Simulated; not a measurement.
# ZnBSiH5S at 3 levels of theory: results, times and hardware

ZnBSiH5S has 9 atoms, and is taken here with a charge of +1 and with spin multiplicity 2. A run at the B3LYP-D3(BJ)-ATM/def2-TZVPD level (222 basis functions) needed 20 s, on 4 threads of an Intel Xeon Platinum 8488C (Sapphire Rapids). Every run below took under a minute.

Neighbour distances include: Zn–S 2.22 Å, B–S 1.77 Å, B–Si 2.01 Å, Zn–H 1.54 Å. Single points with forces, computed with an electronic-structure code. Each one ran with 4 threads of an Intel Xeon Platinum 8488C (Sapphire Rapids).
- PBE-D4 (def2-TZVPD, 222 functions; unrestricted): 6.0 s; energy −2494.02482 hartree
- HF (pcseg-2, 224 functions; restricted open-shell): 16 s; energy −2491.59217 hartree

No cost ratio is given, since the runs differ in settings.

Another geometry was used too. Neighbour distances include: Zn–S 2.31 Å, B–S 1.75 Å, B–Si 2.05 Å, Zn–H 1.57 Å. The geometry need not be a minimum. Single point, computed with an electronic-structure code. Settings: def2-TZVPD (222 functions); unrestricted. B3LYP-D3(BJ)-ATM took 20 s on 4 threads of an Intel Xeon Platinum 8488C (Sapphire Rapids). Result: energy −2494.76671 hartree.

The B3LYP-D3(BJ)-ATM/def2-TZVPD run was launched with `dft run in.yaml --threads 4 --pin off --events-out ev --progress --plain --max-ram 10444MiB`.

Times are wall-clock times, each measured once on a shared host, where other jobs can slow it. The times of the program are those of a development build of December 2026. Unless noted, its times include a search for a lower state from other starts. Results belong to these settings; their convergence is not shown here.
